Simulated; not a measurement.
C4H2ClNO3 at 3 levels of theory: results, times and hardware

C4H2ClNO3 (SMILES O=C(O)c1coc(Cl)n1) has 11 atoms, and is taken here as neutral and with spin multiplicity 1. A run at the CCSD(T)/def2-SVP level (140 basis functions) needed 34 s, on 4 threads of an Arm Neoverse V2.

Neighbour distances include: C–Cl 1.69 Å, C–O 1.20 to 1.36 Å, C–N 1.29 to 1.38 Å, C–C 1.37 to 1.48 Å. Single points, computed with an electronic-structure code. Each one ran with 4 threads of an Arm Neoverse V2.

Method   Basis                       Energy (hartree)  Correlation energy (hartree)  Wall time  Notes
MP2      def2-TZVPP (318 functions)  −893.03568        −1.68974                      10 s       13 frozen orbitals
CCSD(T)  def2-SVP (140 functions)    −892.09860        −1.42240                      34 s       13 frozen orbitals

No cost ratio is given, since the runs differ in settings.

Another geometry was used too. Neighbour distances include: C–Cl 1.68 Å, C–O 1.20 to 1.35 Å, C–N 1.29 to 1.37 Å, C–C 1.37 to 1.47 Å. Single point, run with an electronic-structure code. Settings: def2-SVP (140 functions); no search from other starts. r²SCAN-D4 took 1.6 s on 4 threads of an Arm Neoverse V2. Result: energy −893.53036 hartree.

The CCSD(T)/def2-SVP run was launched with:
    dft run input.yaml --threads 4 --pin off --max-ram 7830MiB --events-out events.jsonl --progress --plain --runs-dir runs

Each time is the wall time of a single run on a shared host, where other jobs can slow it. The times of the program are those of a development build of December 2026. Unless noted, its times include a search for a lower state from other starts. The results hold for the settings shown, and need not be converged.
